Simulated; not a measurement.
# C6H10O2 at 2 levels of theory: results, times and hardware

C6H10O2 (SMILES OCCC1C=COC1) has 18 atoms, and is taken here as neutral and with spin multiplicity 1. A run at the r²SCAN-D4/def2-SVP level (162 basis functions) needed 2.6 s, on 4 threads of an Arm Neoverse V1.

Neighbour distances: C–O 1.36 to 1.43 Å, C–C 1.33 to 1.55 Å, O–H 0.96 Å, C–H 1.07 to 1.10 Å. Single points, run with an electronic-structure code. Hardware for each run: 4 threads of an Arm Neoverse V1.
- r²SCAN-D4 (def2-SVP, 162 functions; no search from other starts): 2.6 s; energy −384.55656 hartree
- HF (STO-3G, 50 functions): 0.24 s; energy −377.91608 hartree

No cost ratio is given, since the runs differ in settings.

The r²SCAN-D4/def2-SVP run was launched with `dft run input.yaml --threads 4 --pin off --max-ram 8700MiB --events-out events.jsonl --progress --plain --runs-dir runs`.

Times are wall-clock times, each measured once on a shared host, where other jobs can slow it. The times of the program are those of a development build of December 2026. Unless noted, its times include a search for a lower state from other starts. Results belong to these settings; their convergence is not shown here.
